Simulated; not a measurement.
# How long does r²SCAN take for ZnSi2NH6F?

ZnSi2NH6F has 11 atoms, and is taken here as neutral and with spin multiplicity 1. A run at the r²SCAN-D4/def2-SVP level (125 basis functions) took 5.4 s, on 2 threads of an AMD EPYC 7R43 (Zen 3). Every run below took under ten seconds.

Neighbour distances include: Zn–Si 2.51 Å, Si–F 1.64 Å, Si–N 1.71 to 1.75 Å, Zn–H 1.51 to 1.52 Å. Single points, computed with an electronic-structure code. Each one ran with 2 threads of an AMD EPYC 7R43 (Zen 3).
- r²SCAN-D4 (def2-SVP, 125 functions; no search from other starts): 5.4 s; energy −2515.90684 hartree, HOMO–LUMO gap 3.31 eV
- HF (STO-3G, 52 functions): 6.0 s; energy −2483.68647 hartree

No ratio is drawn from the two times, since the runs differ in settings.

The r²SCAN-D4/def2-SVP run was launched with `dft run input.yaml --threads 2 --pin off --max-ram 5220MiB --events-out events.jsonl --progress --plain --runs-dir runs`.

Times are wall-clock times, each measured once on a host shared with other jobs, which makes it rough. The program was a development build of December 2026, and later builds may differ in speed. Unless noted, its times include a search for a lower state from other starts. Results belong to these settings; their convergence is not shown here.
